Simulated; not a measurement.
How long does CCSD(T) take for C4H5ClO?

C4H5ClO (SMILES CC(C=O)=CCl) has 11 atoms, and is taken here as neutral and with spin multiplicity 1. A run at the CCSD(T)/def2-TZVPP level (267 basis functions) finished in 4.7 min, on 4 threads of an Arm Neoverse V1. Every run below took under five minutes.

Neighbour distances: C–Cl 1.71 Å, C–O 1.20 Å, C–C 1.34 to 1.48 Å, C–H 1.08 to 1.11 Å. Single points, computed with an electronic-structure code. Each run used 4 threads of an Arm Neoverse V1.

Method     Basis                       Energy (hartree)  Correlation energy (hartree)  HOMO–LUMO gap (eV)  Dipole (D)  Wall time  Notes
PBE-D4     def2-TZVPP (267 functions)  −690.48027        –                             3.20                2.08        3.1 s      also forces
r²SCAN-D4  def2-TZVPP (267 functions)  −690.78186        –                             3.66                2.08        6.0 s      also forces
PBE0-D4    def2-TZVPP (267 functions)  −690.52608        –                             5.82                –           3.7 s
ωB97M-V    def2-TZVPP (267 functions)  −690.82529        –                             10.19               2.00        13 s       also forces
ωB97X-V    def2-TZVPP (267 functions)  −690.79838        –                             10.36               –           9.0 s
B2PLYP     def2-TZVPP (267 functions)  −690.62100        –                             –                   –           7.5 s      10 frozen orbitals
MP2        def2-QZVPP (505 functions)  −689.98952        −1.14430                      –                   –           35 s       10 frozen orbitals
CCSD(T)    def2-TZVPP (267 functions)  −689.97793        −1.15562                      –                   –           4.7 min    10 frozen orbitals

On like hardware and at like settings, r²SCAN-D4/def2-TZVPP took about 1.9 times as long as PBE-D4/def2-TZVPP, and ωB97M-V/def2-TZVPP about 4.2 times. No ratio to PBE-D4/def2-TZVPP is drawn for the other higher levels, since the runs differ in settings.

The CCSD(T)/def2-TZVPP run was launched with:
    dft run in.yaml --threads 4 --pin off --events-out ev --progress --plain --max-ram 10444MiB

Times are wall-clock times, each measured once on a shared host, where other jobs can slow it. The times of the program are those of a development build of December 2026. Unless noted, its times include a search for a lower state from other starts. Results belong to these settings; their convergence is not shown here.
